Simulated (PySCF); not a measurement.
# The cost of calculations on C4H10OSi2

C4H10OSi2 (SMILES [SiH3]O[SiH]1CC=CC1) has 17 atoms, and is taken here as neutral and with spin multiplicity 1. An NMR calculation at the PBE0/pcSseg-1 level (183 basis functions) needed 33 s in PySCF, on 1 thread of an Arm Neoverse V2. Every run below took under a minute.

Neighbour distances include: Si–O 1.66 Å, Si–C 1.89 Å, C–C 1.34 to 1.51 Å, Si–H 1.49 to 1.50 Å. NMR calculations, run with PySCF 2.14.0 (with in-house routines). Settings: pcSseg-1 (183 functions); density fitting. Each run used 1 thread of an Arm Neoverse V2.

| Method | Mean C shielding (ppm) | Mean H shielding (ppm) | HOMO–LUMO gap (eV) | Wall time | Notes |
| --- | --- | --- | --- | --- | --- |
| PBE | 99.2 | 27.21 | 5.44 | 30 s |  |
| PBE0 | 103.8 | 27.41 | 7.56 | 33 s | also field gradients and fields on a grid |

No cost ratio is given, since the runs differ in settings.

Times are wall-clock times, each measured once on a host shared with other jobs, which makes it rough. The results hold for the settings shown, and need not be converged.
